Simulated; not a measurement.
# The cost of calculations on Hg5H18Se5

Hg5H18Se5 has 28 atoms, and is taken here as neutral and with spin multiplicity 1. A run at the RPA@PBE/def2-TZVP level (563 basis functions) finished in 15 s, on one NVIDIA H100 GPU and 2 threads of an AMD EPYC 7R13 (Zen 3), building on an earlier run. Every run below took under a minute.

Neighbour distances: Hg–Se 2.52 Å, Hg–H 1.64 to 1.66 Å, Se–H 1.47 to 1.48 Å. No bond of normal length joins its 9 pieces, which come within 3.06 Å. Single points, computed with an electronic-structure code. Settings: def2-TZVP (563 functions); no search from other starts; core potential. Each one ran with one NVIDIA H100 GPU and 2 threads of an AMD EPYC 7R13 (Zen 3).

| Method | Energy (hartree) | Correlation energy (hartree) | HOMO–LUMO gap (eV) | Dipole (D) | Wall time | Notes |
| --- | --- | --- | --- | --- | --- | --- |
| PBE-D4 | −12784.29671 | – | 3.96 | – | 4.6 s | density fitting; started from an earlier run |
| B97M-V | −12783.70509 | – | 4.49 | – | 12 s | density fitting; started from an earlier run |
| r²SCAN-D4 | −12786.22108 | – | 4.43 | 4.23 | 8.0 s | density fitting; started from an earlier run; also forces |
| PBE0-D4 | −12784.49877 | – | 5.78 | 4.16 | 8.5 s | density fitting; started from an earlier run; also forces |
| ωB97M-V | −12784.75600 | – | – | – | 16 s | density fitting |
| ωB97X-V | −12784.65898 | – | 9.75 | – | 14 s | density fitting; started from an earlier run |
| B2PLYP | −12782.99854 | – | – | – | 9.5 s | 45 frozen orbitals; density fitting; started from an earlier run |
| MP2 | −12775.94243 | −3.80663 | – | – | 11 s | 45 frozen orbitals; started from an earlier run |
| RPA@PBE | −12777.27343 | −5.36229 | – | – | 15 s | 45 frozen orbitals; started from an earlier run |

No ratio to PBE-D4 is drawn for the higher levels, because of different settings or a start from an earlier run.

The RPA@PBE run was launched with `dft run in.yaml --threads 2 --pin off --events-out ev --progress --plain --max-ram 32768MiB --backend cuda --devices 0, --max-vram 18GiB`.

Times are wall-clock times, each measured once on a host shared with other jobs, which makes it rough. Other jobs may have used the GPU too. The program was a development build of December 2026, and later builds may differ in speed. Results belong to these settings; their convergence is not shown here.
